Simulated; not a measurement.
# What PBE and HSE06 cost for Ga16SiAs16

The system is a supercell of composition Ga16SiAs16. A run at the HSE06 level (33 atoms, 1×1×1 shifted k mesh) finished in 30 s, on one NVIDIA H100 GPU and 2 threads of an AMD EPYC 7R13 (Zen 3), building on an earlier run. Every run below took under a minute.

Cell: 33 atoms, edges of 9.812 Å, angles of 109.5°, 22.04 Å³ per atom. Single points with forces, computed with an electronic-structure code. Settings: a 1×1×1 shifted k mesh; no spin polarisation. Each run used one NVIDIA H100 GPU and 2 threads of an AMD EPYC 7R13 (Zen 3).

| Method | Basis | Gap (eV) | Largest force (eV/Å) | Wall time | Notes |
| --- | --- | --- | --- | --- | --- |
| PBE | PAW (an earlier set), 420 eV | 1.24 | 0.006 | 5.0 s | started from an earlier run; also populations and analysis of states |
| r²SCAN | PAW (an earlier set), 500 eV | 1.51 | 0.339 | 7.0 s |  |
| HSE06 | PAW (an earlier set), 420 eV | – | 0.255 | 30 s | started from an earlier run; also populations and analysis of states |

No ratio to PBE is drawn for r²SCAN or HSE06, because of different settings or a start from an earlier run. At one k point in this cell, the results of HSE06 may be off.

Times are wall-clock times, each measured once on a host shared with other jobs, which makes it rough. Other jobs may have used the GPU too. The times of the program are those of a development build of December 2026. Gaps lie between the cell's highest filled and lowest empty level on the k mesh. The 1×1×1 mesh is coarse, and a denser one would cost more. Results belong to these settings; their convergence is not shown here.
